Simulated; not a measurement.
# How long does r²SCAN take for AlSnH5S?

AlSnH5S has 8 atoms, and is taken here as neutral and with spin multiplicity 1. A run at the r²SCAN-D4/def2-SVP level (87 basis functions) took 1.7 s, on 2 threads of an Arm Neoverse V1. Every run below took under ten seconds.

Neighbour distances: Sn–S 2.40 Å, Al–S 2.21 Å, Sn–H 1.94 Å, Al–H 1.54 Å. No bond of normal length joins AlSnH3S, H and H, which come within 0.88 Å. Single points, run with an electronic-structure code. Each one ran with 2 threads of an Arm Neoverse V1.

| Method | Basis | Energy (hartree) | Wall time | Notes |
| --- | --- | --- | --- | --- |
| r²SCAN-D4 | def2-SVP (87 functions) | −857.73559 | 1.7 s | no search from other starts; core potential |
| HF | STO-3G (50 functions) | −6598.30334 | 0.40 s |  |

No ratio is drawn from the two times, since the runs differ in settings.

The r²SCAN-D4/def2-SVP run was launched with `dft run input.yaml --threads 2 --pin off --max-ram 4350MiB --events-out events.jsonl --progress --plain --runs-dir runs`.

Each time is the wall time of a single run on a shared host, where other jobs can slow it. The program was a development build of December 2026, and later builds may differ in speed. Unless noted, its times include a search for a lower state from other starts. Results belong to these settings; their convergence is not shown here.
